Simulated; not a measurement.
# How long does PBE0 take for MnN3H9F3?

MnN3H9F3 has 16 atoms, and is taken here as neutral and with spin multiplicity 5, which need not be its ground state. A run at the PBE0-D4/def2-TZVPD level (360 basis functions) finished in 42 s, on 4 threads of an Intel Xeon Platinum 8488C (Sapphire Rapids). Every run below took under a minute.

Neighbour distances: Mn–F 2.01 to 2.03 Å, Mn–N 2.33 to 2.37 Å, N–H 1.01 to 1.03 Å. No bond of normal length joins MnN2H6F3 and NH3, which come within 1.99 Å. Single points, run with an electronic-structure code. Settings: def2-TZVPD (360 functions); unrestricted; no search from other starts. Each run used 4 threads of an Intel Xeon Platinum 8488C (Sapphire Rapids).
- PBE-D4 (started from an earlier run): 11 s; energy −1619.87237 hartree
- r²SCAN-D4 (started from an earlier run): 20 s; energy −1620.35243 hartree
- PBE0-D4: 42 s; energy −1619.87163 hartree

No ratio to PBE-D4 is drawn for r²SCAN-D4 or PBE0-D4, because of different settings or a start from an earlier run. ⟨S²⟩ of the unrestricted determinant reaches 6.15, against 6.00 for a pure spin state.

The PBE0-D4 run was launched with `dft run in.yaml --threads 4 --pin off --events-out ev --progress --plain --max-ram 8704MiB`.

Each time is the wall time of a single run on a shared host, where other jobs can slow it. The times of the program are those of a development build of December 2026. The results hold for the settings shown, and need not be converged.
